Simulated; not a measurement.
# C5H8S2 at 2 levels of theory: results, times and hardware

C5H8S2 (SMILES C=C(C)SC(C)=S) has 15 atoms, and is taken here as neutral and with spin multiplicity 1. A run at the r²SCAN-D4/def2-SVP level (146 basis functions) needed 2.0 s, on 4 threads of an Arm Neoverse V2. Every run below took under ten seconds.

Neighbour distances: C–S 1.63 to 1.80 Å, C–C 1.32 to 1.49 Å, C–H 1.08 to 1.09 Å. Single points, run with an electronic-structure code. Each run used 4 threads of an Arm Neoverse V2.

| Method | Basis | Energy (hartree) | Wall time | Notes |
| --- | --- | --- | --- | --- |
| r²SCAN-D4 | def2-SVP (146 functions) | −991.13779 | 2.0 s | no search from other starts |
| HF | STO-3G (51 functions) | −977.96742 | 0.18 s |  |

No cost ratio is given, since the runs differ in settings.

The r²SCAN-D4/def2-SVP run was launched with `dft run input.yaml --threads 4 --pin off --max-ram 7830MiB --events-out events.jsonl --progress --plain --runs-dir runs`.

Each time is the wall time of a single run on a host shared with other jobs, which makes it rough. The times of the program are those of a development build of December 2026. Unless noted, its times include a search for a lower state from other starts. Results belong to these settings; their convergence is not shown here.
